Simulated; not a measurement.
# How long does CCSD(T) take for BHF?

BHF has 3 atoms, and is taken here with a charge of +1 and with spin multiplicity 3, which need not be its ground state. A run at the CCSD(T)/def2-QZVPP level (144 basis functions) needed 69 s, on 4 threads of an Arm Neoverse V2. Every run below took under five minutes.

Neighbour distances: B–F 1.30 Å, B–H 1.21 Å. Single points, computed with an electronic-structure code. Settings: unrestricted.

| Method | Basis | Energy (hartree) | Correlation energy (hartree) | Wall time | Hardware | Notes |
| --- | --- | --- | --- | --- | --- | --- |
| BLYP | cc-pVDZ (33 functions) | −124.70345 | – | 1.4 s | 1 thread, Arm Neoverse V1 |  |
| PBE | cc-pVDZ (33 functions) | −124.58127 | – | 1.1 s | 1 thread, Arm Neoverse V1 |  |
| B97M-V | cc-pVDZ (33 functions) | −124.67739 | – | 2.6 s | 1 thread, Arm Neoverse V1 |  |
| r²SCAN | cc-pVDZ (33 functions) | −124.66062 | – | 1.4 s | 1 thread, Arm Neoverse V1 | also forces |
| HF | cc-pVDZ (33 functions) | −124.16673 | – | 0.24 s | 1 thread, Arm Neoverse V1 |  |
| B3LYP | cc-pVDZ (33 functions) | −124.71437 | – | 0.60 s | 1 thread, Arm Neoverse V1 |  |
| PBE0 | cc-pVDZ (33 functions) | −124.57865 | – | 0.66 s | 1 thread, Arm Neoverse V1 | also forces |
| ωB97M-V | cc-pVDZ (33 functions) | −124.66130 | – | 3.0 s | 1 thread, Arm Neoverse V1 | also forces |
| B2PLYP | cc-pVDZ (33 functions) | −124.61020 | – | 1.4 s | 1 thread, Arm Neoverse V1 | 2 frozen orbitals |
| MP2 | STO-3G (11 functions) | −122.57253 | −0.03005 | 0.12 s | 1 thread, Arm Neoverse V1 | 2 frozen orbitals |
| RPA@PBE | cc-pVDZ (33 functions) | −124.53989 | −0.40317 | 1.6 s | 1 thread, Arm Neoverse V1 | 2 frozen orbitals |
| CCSD(T) | cc-pVDZ (33 functions) | −124.41576 | −0.24903 | 3.5 s | 1 thread, Arm Neoverse V1 | 2 frozen orbitals; also forces |
| CCSD(T) | def2-QZVPP (144 functions) | −124.56994 | −0.34230 | 69 s | 4 threads, Arm Neoverse V2 | 2 frozen orbitals |
| CCSDT | cc-pVDZ (33 functions) | −124.41684 | −0.25010 | 8.5 s | 1 thread, Arm Neoverse V1 | 2 frozen orbitals |
| CCSDT(Q) | cc-pVDZ (33 functions) | −124.41755 | −0.25082 | 16 s | 1 thread, Arm Neoverse V1 | 2 frozen orbitals |

No ratio to PBE/cc-pVDZ is drawn for the higher levels, because of different hardware or settings or searches for a lower state. CCSDT(Q)/cc-pVDZ lies 1.79 millihartree below CCSD(T)/cc-pVDZ. The T1 diagnostic reaches 0.053, so coupled cluster is less dependable here than usual.

The CCSD(T)/def2-QZVPP run was launched with `dft run in.yaml --threads 4 --pin off --events-out ev --progress --plain --max-ram 9574MiB`.

Each time is the wall time of a single run on a host shared with other jobs, which makes it rough. The times of the program are those of a development build of December 2026. Unless noted, its times include a search for a lower state from other starts. The results hold for the settings shown, and need not be converged.
